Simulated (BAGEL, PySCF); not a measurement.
# Timings for C3H4O2: HF and ωB97X

C3H4O2 (SMILES [CH]1C=[O+]CO1) has 9 atoms, and is taken here with a charge of +1 and with spin multiplicity 2. A run at the ωB97X-D3(BJ)/def2-TZVP level (179 basis functions) took 10 s in PySCF, on 1 thread of an Arm Neoverse V2. Every run below took under a minute.

Neighbour distances: C–O 1.31 to 1.42 Å, C–C 1.39 Å, C–H 1.09 to 1.10 Å. Single point, computed with PySCF 2.14.0 (with in-house routines). Settings: def2-TZVP (179 functions); unrestricted; density fitting. ωB97X-D3(BJ) took 10 s on 1 thread of an Arm Neoverse V2. Result: energy −267.00827 hartree.

Another geometry was used too. Neighbour distances: C–O 1.38 to 1.41 Å, C–C 1.32 Å, C–H 1.08 to 1.10 Å. Single point, run with BAGEL 1.2.2. Settings: def2-SVP (90 functions); unrestricted; density fitting with qzvpp-jkfit. HF took 2.7 s on 1 thread of an Arm Neoverse V1. Result: energy −265.10689 hartree.

Times are wall-clock times, each measured once on a shared host, where other jobs can slow it. Results belong to these settings; their convergence is not shown here.
